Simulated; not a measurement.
Timings for C4H7FS: r²SCAN, CCSD(T) and more

C4H7FS (SMILES FC1CCC1S) has 13 atoms, and is taken here as neutral and with spin multiplicity 1. A run at the CCSD(T)/def2-SVP level (123 basis functions) finished in 45 s, on 2 threads of an AMD EPYC (Zen 3).

Neighbour distances include: C–S 1.82 Å, C–F 1.37 Å, C–C 1.53 to 1.55 Å, S–H 1.35 Å. Single points, run with an electronic-structure code. Hardware for each run: 2 threads of an AMD EPYC (Zen 3).

Method   Basis                       Energy (hartree)  Correlation energy (hartree)  Wall time  Notes
MP2      def2-TZVPP (295 functions)  −653.69599        −1.09876                      24 s       10 frozen orbitals
CCSD(T)  def2-SVP (123 functions)    −653.11928        −0.95640                      45 s       10 frozen orbitals

No cost ratio is given, since the runs differ in settings.

Another geometry was used too. Neighbour distances include: C–S 1.82 Å, C–F 1.37 Å, C–C 1.53 to 1.54 Å, S–H 1.33 Å. Single point, computed with an electronic-structure code. Settings: def2-SVP (123 functions); no search from other starts. r²SCAN-D4 took 6.0 s on 2 threads of an AMD EPYC (Zen 3). Result: energy −654.15690 hartree, HOMO–LUMO gap 5.84 eV.

The CCSD(T)/def2-SVP run was launched with:
    dft run input.yaml --threads 2 --pin off --max-ram 5220MiB --events-out events.jsonl --progress --plain --runs-dir runs

Times are wall-clock times, each measured once on a host shared with other jobs, which makes it rough. The program was a development build of December 2026, and later builds may differ in speed. Unless noted, its times include a search for a lower state from other starts. Results belong to these settings; their convergence is not shown here.
